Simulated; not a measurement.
# CH2Ru: results and run times by method

CH2Ru has 4 atoms, and is taken here with a charge of +1 and with spin multiplicity 4, which need not be its ground state. A run at the CCSDT(Q)/def2-SVP level (55 basis functions) needed 34 s, on one NVIDIA H100 GPU and 2 threads of an AMD EPYC 7R13 (Zen 3). Every run below took under five minutes.

Neighbour distances: Ru–C 1.89 Å, C–H 1.09 Å. Single points, computed with an electronic-structure code. Settings: def2-SVP (55 functions); core potential.

| Method | Energy (hartree) | Correlation energy (hartree) | Wall time | Hardware | Notes |
| --- | --- | --- | --- | --- | --- |
| PBE | −133.73220 | – | 16 s | 1 thread, AMD EPYC 7R13 (Zen 3) | unrestricted |
| r²SCAN | −133.78020 | – | 36 s | 1 thread, AMD EPYC 7R13 (Zen 3) | unrestricted |
| HF | −132.79899 | – | 6.0 s | 1 thread, AMD EPYC 7R13 (Zen 3) | unrestricted |
| B3LYP | −133.79676 | – | 6.5 s | 1 thread, AMD EPYC 7R13 (Zen 3) | unrestricted |
| PBE0 | −133.70112 | – | 7.0 s | 1 thread, AMD EPYC 7R13 (Zen 3) | unrestricted |
| ωB97M-V | −133.64272 | – | 29 s | 1 thread, AMD EPYC 7R13 (Zen 3) | unrestricted |
| PBE-QIDH | −133.47996 | – | 49 s | 1 thread, AMD EPYC 7R13 (Zen 3) | 5 frozen orbitals; unrestricted |
| RPA@PBE | −133.22838 | −0.48728 | 18 s | 1 thread, AMD EPYC 7R13 (Zen 3) | 5 frozen orbitals; unrestricted |
| CCSD(T) | −133.09425 | −0.32000 | 64 s | 1 thread, AMD EPYC 7R13 (Zen 3) | 5 frozen orbitals; restricted open-shell |
| CCSDT(Q) | −133.09668 | −0.32244 | 34 s | 1 × NVIDIA H100 + 2 threads, AMD EPYC 7R13 (Zen 3) | 5 frozen orbitals; restricted open-shell |

No ratio to PBE is drawn for the higher levels, because of different hardware or settings or searches for a lower state. ⟨S²⟩ of the unrestricted determinant reaches 4.49, against 3.75 for a pure spin state. CCSDT(Q) lies 2.43 millihartree below CCSD(T). The T1 diagnostic reaches 0.078, so coupled cluster is less dependable here than usual.

The CCSDT(Q) run was launched with `dft run in.yaml --threads 2 --pin off --events-out ev --progress --plain --max-ram 24576MiB --backend cuda --devices 0, --max-vram 18GiB`.

Each time is the wall time of a single run on a host shared with other jobs, which makes it rough. Other jobs may have used the GPU too. The program was a development build of December 2026, and later builds may differ in speed. Unless noted, its times include a search for a lower state from other starts. The results hold for the settings shown, and need not be converged.
